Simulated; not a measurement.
# MgAs: results and run times by method

MgAs has 2 atoms, and is taken here with a charge of +1 and with spin multiplicity 3, which need not be its ground state. A run at the full CI/cc-pVDZ level (45 basis functions) needed 15 s, on 1 thread of an Arm Neoverse V1. Every run below took under a minute.

Neighbour distances: Mg–As 2.60 Å. Single points, computed with an electronic-structure code. Each run used 1 thread of an Arm Neoverse V1.

| Method | Basis | Energy (hartree) | Correlation energy (hartree) | Wall time | Notes |
| --- | --- | --- | --- | --- | --- |
| PBE | cc-pVDZ (45 functions) | −2435.16757 | – | 3.2 s | unrestricted |
| r²SCAN | cc-pVDZ (45 functions) | −2435.58748 | – | 4.9 s | unrestricted; also forces |
| HF | cc-pVDZ (45 functions) | −2433.54983 | – | 0.93 s | unrestricted |
| B3LYP | cc-pVDZ (45 functions) | −2435.68712 | – | 2.4 s | unrestricted |
| BHLYP | cc-pVDZ (45 functions) | −2435.61848 | – | 2.6 s | unrestricted |
| r²SCAN0 | cc-pVDZ (45 functions) | −2435.57199 | – | 5.5 s | unrestricted |
| B2PLYP | cc-pVDZ (45 functions) | −2435.09753 | – | 5.5 s | 19 frozen orbitals; unrestricted |
| MP2 | cc-pVDZ (45 functions) | −2433.61943 | −0.08479 | 0.75 s | 19 frozen orbitals; restricted open-shell |
| RPA@PBE | cc-pVDZ (45 functions) | −2433.69205 | −0.16706 | 4.2 s | 19 frozen orbitals; unrestricted |
| SC-NEVPT2(6,7) | def2-mTZVP (50 functions) | −2453.39274 | – | 2.3 s | frozen core; restricted open-shell; density fitting; scalar-relativistic |
| CCSD(T) | cc-pVDZ (45 functions) | −2433.64500 | −0.09517 | 16 s | 19 frozen orbitals; unrestricted; also forces |
| CCSDT(Q) | cc-pVDZ (45 functions) | −2433.64662 | −0.09678 | 27 s | 19 frozen orbitals; unrestricted |
| CCSDTQ | STO-3G (27 functions) | −2406.29607 | −0.04582 | 40 s | 19 frozen orbitals; restricted open-shell; also forces |
| full CI | cc-pVDZ (45 functions) | −2433.64637 | – | 15 s | 19 frozen orbitals; restricted open-shell |

No ratio to PBE/cc-pVDZ is drawn for the higher levels, because of different settings or searches for a lower state. ⟨S²⟩ of the unrestricted determinant reaches 2.54, against 2.00 for a pure spin state. CCSDT(Q)/cc-pVDZ lies 1.62 millihartree below CCSD(T)/cc-pVDZ. The T1 diagnostic reaches 0.092, so coupled cluster is less dependable here than usual.

The full CI/cc-pVDZ run was launched with `dft run in.yaml --threads 1 --pin off --events-out ev --progress --plain --max-ram 2393MiB`.

Each time is the wall time of a single run on a host shared with other jobs, which makes it rough. The times of the program are those of a development build of December 2026. Unless noted, its times include a search for a lower state from other starts. The results hold for the settings shown, and need not be converged.
